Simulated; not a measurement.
# What SVWN5 and ωB97M-V cost for C2H3F3InN

C2H3F3InN (SMILES CC#[N+][In-]([F])([F])[F]) has 10 atoms, and is taken here as neutral and with spin multiplicity 3, which need not be its ground state. A run at the ωB97M-V/def2-TZVPD level (314 basis functions) took 3.1 min, on 4 threads of an Arm Neoverse V2. Every run below took under five minutes.

Neighbour distances include: In–F 1.73 to 2.12 Å, In–N 2.22 Å, C–N 1.15 Å, C–C 1.32 Å. The geometry need not be a minimum. Single point, computed with an electronic-structure code. Settings: def2-TZVPD (314 functions); restricted open-shell; core potential. ωB97M-V took 3.1 min on 4 threads of an Arm Neoverse V2. Result: energy −622.24738 hartree.

Another geometry was used too. Neighbour distances include: In–F 1.86 to 1.95 Å, In–N 2.30 Å, C–N 1.12 Å, C–C 1.42 Å. The geometry need not be a minimum. Single point with forces, computed with an electronic-structure code. Settings: def2-TZVPD (314 functions); unrestricted; core potential. SVWN5 took 44 s on 4 threads of an Arm Neoverse V2. Result: energy −619.14028 hartree, dipole 9.17 D.

The ωB97M-V run was launched with `dft run in.yaml --threads 4 --pin off --events-out ev --progress --plain --max-ram 11315MiB`.

Each time is the wall time of a single run on a shared host, where other jobs can slow it. The program was a development build of December 2026, and later builds may differ in speed. Unless noted, its times include a search for a lower state from other starts. Results belong to these settings; their convergence is not shown here.
